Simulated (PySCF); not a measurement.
# C12H27P: results and run times by method

C12H27P (SMILES CC(C)CP(CC(C)C)CC(C)C) has 40 atoms, and is taken here as neutral and with spin multiplicity 1. An NMR calculation at the PBE0/pcSseg-1 level (363 basis functions) finished in 3.1 min in PySCF, on 1 thread of an Arm Neoverse V1. Every run below took under five minutes.

Neighbour distances: C–P 1.86 Å, C–C 1.52 to 1.53 Å, C–H 1.10 to 1.11 Å. NMR calculations, run with PySCF 2.14.0 (with in-house routines). Settings: pcSseg-1 (363 functions); density fitting. Each one ran with 1 thread of an Arm Neoverse V1.
- PBE0: 3.1 min; mean C shielding 154.2 ppm, mean H shielding 30.22 ppm, HOMO–LUMO gap 7.35 eV
- ωB97X-D: 4.1 min; mean C shielding 154.8 ppm, mean H shielding 30.35 ppm, HOMO–LUMO gap 10.93 eV

No cost ratio is given, since the runs differ in settings.

Times are wall-clock times, each measured once on a shared host, where other jobs can slow it. Results belong to these settings; their convergence is not shown here.
